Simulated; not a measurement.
# The cost of calculations on CHBSi

CHBSi has 4 atoms, and is taken here as neutral and with spin multiplicity 5, which need not be its ground state. A run at the CCSD(T)/def2-QZVPP level (214 basis functions) finished in 2.4 min, on 4 threads of an Arm Neoverse V2.

Neighbour distances: Si–C 1.80 Å, B–Si 1.83 Å, B–H 1.18 Å. Single points, computed with an electronic-structure code.

| Method | Basis | Energy (hartree) | Correlation energy (hartree) | Dipole (D) | Wall time | Hardware | Notes |
| --- | --- | --- | --- | --- | --- | --- | --- |
| PBE | cc-pVDZ (51 functions) | −352.47286 | – | – | 6.5 s | 1 thread, Arm Neoverse N1 | unrestricted |
| revPBE | cc-pVDZ (51 functions) | −352.64767 | – | – | 6.0 s | 1 thread, Arm Neoverse N1 | unrestricted |
| B97M-V | cc-pVDZ (51 functions) | −352.65676 | – | – | 23 s | 1 thread, Arm Neoverse N1 | unrestricted |
| r²SCAN | cc-pVDZ (51 functions) | −352.65032 | – | 2.09 | 21 s | 1 thread, Arm Neoverse N1 | unrestricted; also forces |
| HF | cc-pVDZ (51 functions) | −351.78307 | – | – | 1.9 s | 1 thread, Arm Neoverse N1 | unrestricted |
| B3LYP | cc-pVDZ (51 functions) | −352.72903 | – | – | 3.0 s | 1 thread, Arm Neoverse N1 | unrestricted |
| PBE0 | cc-pVDZ (51 functions) | −352.50658 | – | 2.19 | 3.5 s | 1 thread, Arm Neoverse N1 | unrestricted; also forces |
| ωB97M-V | cc-pVDZ (51 functions) | −352.65644 | – | 2.23 | 14 s | 1 thread, Arm Neoverse N1 | unrestricted; also forces |
| B2PLYP | cc-pVDZ (51 functions) | −352.50602 | – | – | 3.7 s | 1 thread, Arm Neoverse N1 | 7 frozen orbitals; unrestricted |
| MP2 | cc-pVDZ (51 functions) | −352.00293 | −0.21985 | – | 4.2 s | 1 thread, Arm Neoverse N1 | no frozen orbitals; unrestricted |
| RPA@PBE | cc-pVDZ (51 functions) | −352.18737 | −0.43120 | – | 11 s | 1 thread, Arm Neoverse N1 | 7 frozen orbitals; unrestricted |
| SC-NEVPT2(12,11) | cc-pVDZ (51 functions) | −351.99508 | – | – | 90 s | 1 thread, Arm Neoverse N1 | frozen core; restricted open-shell |
| CCSD(T) | cc-pVDZ (51 functions) | −352.04677 | −0.26370 | – | 27 s | 1 thread, Arm Neoverse N1 | 7 frozen orbitals; unrestricted; also forces |
| CCSD(T) | def2-TZVPP (118 functions) | −352.12580 | −0.31643 | – | 22 s | 1 × NVIDIA H100 + 2 threads, AMD EPYC 7R13 (Zen 3) | 7 frozen orbitals; unrestricted |
| CCSD(T) | def2-QZVPP (214 functions) | −352.15248 | −0.33231 | – | 2.4 min | 4 threads, Arm Neoverse V2 | 7 frozen orbitals; unrestricted |
| CCSDT(Q) | cc-pVDZ (51 functions) | −352.05077 | −0.26770 | – | 1.8 min | 1 thread, Arm Neoverse N1 | 7 frozen orbitals; unrestricted |

No ratio to PBE/cc-pVDZ is drawn for the higher levels, because of different hardware or settings or searches for a lower state. CCSDT(Q)/cc-pVDZ lies 4.00 millihartree below CCSD(T)/cc-pVDZ.

The CCSD(T)/def2-QZVPP run was launched with `dft run in.yaml --threads 4 --pin off --events-out ev --progress --plain --max-ram 9574MiB`.

Times are wall-clock times, each measured once on a shared host, where other jobs can slow it. Other jobs may have used the GPU too. The program was a development build of December 2026, and later builds may differ in speed. Unless noted, its times include a search for a lower state from other starts. The results hold for the settings shown, and need not be converged.
